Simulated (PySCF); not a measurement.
# Timings for C3H9N6Nd: BP86, CAM-B3LYP and more

C3H9N6Nd has 19 atoms, and is taken here as neutral and with spin multiplicity 1. A run at the CAM-B3LYP level (204 basis functions) took 66 s in PySCF, on 4 threads of an Arm Neoverse V2, building on an earlier run. Every run below took under five minutes.

Neighbour distances include: Nd–N 2.48 Å, Nd–C 2.88 Å, C–N 1.33 Å, N–H 1.01 Å. Single points with forces, computed with PySCF 2.14.0. Settings: Nd lcecp-1-SVP with ECP49, N def2-SVP, C def2-SVP, H def2-SVP (204 functions); density fitting; 3 f electrons in the core, outside the multiplicity; started from an earlier run. Each one ran with 4 threads of an Arm Neoverse V2.
- BP86: 44 s; energy −482.10395 hartree, HOMO–LUMO gap 4.06 eV
- revPBE: 44 s; energy −481.94656 hartree, HOMO–LUMO gap 4.11 eV
- CAM-B3LYP: 66 s; energy −481.78327 hartree, HOMO–LUMO gap 8.48 eV
- ωB97X: 54 s; energy −481.91934 hartree, HOMO–LUMO gap 10.57 eV

No ratio to BP86 is drawn for CAM-B3LYP or ωB97X, because of a start from an earlier run.

The CAM-B3LYP run was launched with `OMP_NUM_THREADS=4 python run.py`.

Times are wall-clock times, each measured once on a shared host, where other jobs can slow it. Results belong to these settings; their convergence is not shown here.
